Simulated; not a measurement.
# How long does HSE06 take for TaIn14O24?

The system is a supercell of composition TaIn14O24 with a charge of −1 per cell. A run at the HSE06 level (39 atoms, 1×1×1 shifted k mesh) finished in 38 s, on 8 threads of an Intel Xeon Platinum 8488C (Sapphire Rapids). Every run below took under a minute.

Cell: 39 atoms, edges of 8.910 Å, angles of 109.5°, 13.96 Å³ per atom. Single points with forces, run with an electronic-structure code. Settings: no spin polarisation. Hardware for each run: 8 threads of an Intel Xeon Platinum 8488C (Sapphire Rapids).

| Method | Basis | k mesh | Gap (eV) | Largest force (eV/Å) | Wall time |
| --- | --- | --- | --- | --- | --- |
| PBE | PAW (an earlier set), 420 eV | 2×2×2 shifted | 2.07 | 0.042 | 9.2 s |
| r²SCAN | PAW (an earlier set), 500 eV | 1×1×1 shifted | 3.44 | 0.376 | 6.2 s |
| HSE06 | PAW (an earlier set), 420 eV | 1×1×1 shifted | 4.50 | 0.584 | 38 s |

No ratio to PBE is drawn for r²SCAN or HSE06, since the runs differ in settings.

The HSE06 run was launched with `dft run input.yaml --threads 8 --pin off --max-ram 19783MiB --backend cpu --events-out ev --progress --plain --runs-dir out`.

Each time is the wall time of a single run on a host shared with other jobs, which makes it rough. The times of the program are those of a development build of December 2026. Gaps lie between the cell's highest filled and lowest empty level on the k mesh. The 1×1×1 mesh is coarse, and a denser one would cost more. Results belong to these settings; their convergence is not shown here.
